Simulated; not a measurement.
# Timings for CH7NOSi: PBE, CCSD(T) and more

CH7NOSi (SMILES C[SiH](N)O) has 11 atoms, and is taken here as neutral and with spin multiplicity 3, which need not be its ground state. A run at the CCSD(T)/cc-pVDZ level (95 basis functions) finished in 2.3 min, on 1 thread of an Arm Neoverse V2.

Neighbour distances include: Si–O 1.65 Å, Si–N 1.72 Å, Si–C 1.86 Å, Si–H 1.49 Å. Single points, computed with an electronic-structure code. Settings: cc-pVDZ (95 functions); unrestricted. Each run used 1 thread of an Arm Neoverse V2.

| Method | Energy (hartree) | Correlation energy (hartree) | Wall time | Notes |
| --- | --- | --- | --- | --- |
| PBE | −461.25994 | – | 20 s |  |
| SVWN5 | −459.06628 | – | 11 s |  |
| r²SCAN | −461.50252 | – | 41 s |  |
| HF | −460.04139 | – | 8.1 s |  |
| B3LYP | −461.63936 | – | 26 s |  |
| PBE0 | −461.30123 | – | 28 s |  |
| MP2 | −460.62034 | −0.57896 | 7.5 s | 8 frozen orbitals |
| CCSD(T) | −460.68702 | −0.64564 | 2.3 min | 8 frozen orbitals |

No ratio to PBE is drawn for the higher levels, because of different settings or searches for a lower state. MP2 gives 90 % of the correlation energy of CCSD(T).

The CCSD(T) run was launched with `dft run in.yaml --threads 1 --pin off --max-ram 2610MiB --events-out events.jsonl --progress --plain --runs-dir runs`.

Times are wall-clock times, each measured once on a shared host, where other jobs can slow it. The program was a development build of December 2026, and later builds may differ in speed. Unless noted, its times include a search for a lower state from other starts. Results belong to these settings; their convergence is not shown here.
